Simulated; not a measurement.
# C3HAlNa at 4 levels of theory: results, times and hardware

C3HAlNa has 6 atoms, and is taken here as neutral and with spin multiplicity 2. A run at the CCSD(T)/def2-SVP level (80 basis functions) finished in 12 s, on 1 thread of an Intel Xeon 6975P-C (Granite Rapids). Every run below took under a minute.

Neighbour distances include: Na–Al 3.19 Å, Al–C 1.99 to 2.42 Å, Na–C 2.24 Å, C–C 1.29 to 1.36 Å. Single points, run with an electronic-structure code. Settings: unrestricted. Each run used 1 thread of an Intel Xeon 6975P-C (Granite Rapids).

| Method | Basis | Energy (hartree) | Correlation energy (hartree) | Dipole (D) | Wall time | Notes |
| --- | --- | --- | --- | --- | --- | --- |
| PBE0 | def2-TZVPD (198 functions) | −519.21707 | – | 6.74 | 14 s | also forces |
| MP2 | def2-TZVPP (181 functions) | −518.56086 | −0.65914 | – | 14 s | 9 frozen orbitals |
| CCSD(T) | def2-SVP (80 functions) | −518.09256 | −0.46412 | – | 12 s | 9 frozen orbitals |

No ratio to PBE0/def2-TZVPD is drawn for MP2/def2-TZVPP or CCSD(T)/def2-SVP, since the runs differ in settings. ⟨S²⟩ of the unrestricted determinant reaches 0.92, against 0.75 for a pure spin state.

Another geometry was used too. Neighbour distances include: Na–Al 2.74 Å, Al–C 1.99 to 2.20 Å, Na–C 2.22 Å, C–C 1.29 to 1.37 Å. Single point, run with an electronic-structure code. Settings: def2-SVP (80 functions); unrestricted; no search from other starts. r²SCAN-D4 took 3.3 s on 1 thread of an Intel Xeon 6975P-C (Granite Rapids). Result: energy −519.17708 hartree.

The CCSD(T)/def2-SVP run was launched with `dft run input.yaml --threads 1 --pin off --max-ram 2610MiB --events-out events.jsonl --progress --plain --runs-dir runs`.

Each time is the wall time of a single run on a shared host, where other jobs can slow it. The program was a development build of December 2026, and later builds may differ in speed. Unless noted, its times include a search for a lower state from other starts. The results hold for the settings shown, and need not be converged.
